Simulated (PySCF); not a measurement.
# C4H2N2SSe at 2 levels of theory: results, times and hardware

C4H2N2SSe (SMILES N#Cc1scnc1[SeH]) has 10 atoms, and is taken here as neutral and with spin multiplicity 1. A run at the PBE0/def2-SVP level (144 basis functions) took 6.7 s in PySCF, on 1 thread of an Arm Neoverse V2. Every run below took under a minute.

Neighbour distances include: C–Se 1.88 Å, C–S 1.73 to 1.74 Å, C–N 1.15 to 1.35 Å, C–C 1.38 to 1.39 Å. Single point, run with PySCF 2.14.0 (with in-house routines). Settings: def2-SVP (144 functions); density fitting; continuum solvent, tetrahydrofuran. PBE0 took 6.7 s on 1 thread of an Arm Neoverse V2. Result: energy −3061.51329 hartree, HOMO–LUMO gap 4.76 eV, dipole 3.57 D.

The geometry is the same as above. NMR calculation, run with PySCF 2.14.0 (with in-house routines). Settings: pcSseg-1 (177 functions); density fitting; continuum solvent, tetrahydrofuran. KT2 took 13 s on 1 thread of an Arm Neoverse V2. Result: mean C shielding 56.4 ppm, mean H shielding 24.69 ppm, HOMO–LUMO gap 3.03 eV.

Times are wall-clock times, each measured once on a host shared with other jobs, which makes it rough. Results belong to these settings; their convergence is not shown here.
